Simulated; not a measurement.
# SnSiNHCl at 2 levels of theory: results, times and hardware

SnSiNHCl (SMILES Cl[SiH][N]=[Sn]) has 5 atoms, and is taken here as neutral and with spin multiplicity 2. A run at the r²SCAN-D4/def2-SVP level (81 basis functions) took 4.5 s, on 1 thread of an Intel Xeon at 2.7 GHz. Every run below took under a minute.

Neighbour distances: Sn–N 1.96 Å, Si–Cl 2.01 Å, Si–N 1.63 Å, Si–H 1.44 Å. Single points, run with an electronic-structure code. Settings: unrestricted. Each run used 1 thread of an Intel Xeon at 2.7 GHz.
- r²SCAN-D4 (def2-SVP, 81 functions; no search from other starts; core potential): 4.5 s; energy −1019.08044 hartree
- HF (STO-3G, 51 functions): 17 s; energy −6757.78272 hartree

No ratio is drawn from the two times, since the runs differ in settings. ⟨S²⟩ of the unrestricted determinant reaches 1.26, against 0.75 for a pure spin state.

The r²SCAN-D4/def2-SVP run was launched with `dft run input.yaml --threads 1 --pin off --max-ram 2610MiB --events-out events.jsonl --progress --plain --runs-dir runs`.

Each time is the wall time of a single run on a host shared with other jobs, which makes it rough. The program was a development build of December 2026, and later builds may differ in speed. Unless noted, its times include a search for a lower state from other starts. Results belong to these settings; their convergence is not shown here.
